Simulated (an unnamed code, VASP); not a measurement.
MgPb2S3 at 2 levels of theory: results, times and hardware

The system is a crystal of composition MgPb2S3. A relaxation of cell and atoms at the r²SCAN+rVV10 level (6 atoms, 6×6×2 k mesh) finished in 40 min in VASP, with 1 MPI rank on an AMD EPYC (Zen 5).

Starting cell: 6 atoms, space group P-3m1, edges of 3.992, 3.992 and 9.971 Å, angles of 90°, 90° and 120°, 22.94 Å³ per atom. Relaxation of cell and atoms, computed with VASP 6.6.1. Settings: plane waves to 660 eV with PAW (Mg, Pb_d, S); a 6×6×2 k mesh; no spin polarisation. r²SCAN+rVV10 took 40 min with 1 MPI rank on an AMD EPYC (Zen 5). Result: relaxed volume 23.28 Å³/atom, gap 0.63 eV.

The time of r²SCAN+rVV10 includes a first relaxation with PBE, which took 4.6 min.

Starting cell: 6 atoms, space group P1, edges of 3.938, 3.956 and 9.711 Å, angles of 90.1°, 90.3° and 120.3°, 21.77 Å³ per atom. Relaxation of cell and atoms, run with the unnamed code. Further output: fields on a grid. Settings: plane waves to 420 eV with PAW; a 6×6×2 k mesh; no spin polarisation; PBEsol. Result: relaxed volume 22.94 Å³/atom, gap 0.32 eV.

Each step of the r²SCAN+rVV10 run was launched with:
    mpirun -np 1 vasp_std > vasp.out

Times are wall-clock times, each measured once on a shared host, where other jobs can slow it. The unnamed code was a development build of December 2026. Gaps are read on the k mesh, which can miss the band edges. The results hold for the settings shown, and need not be converged.
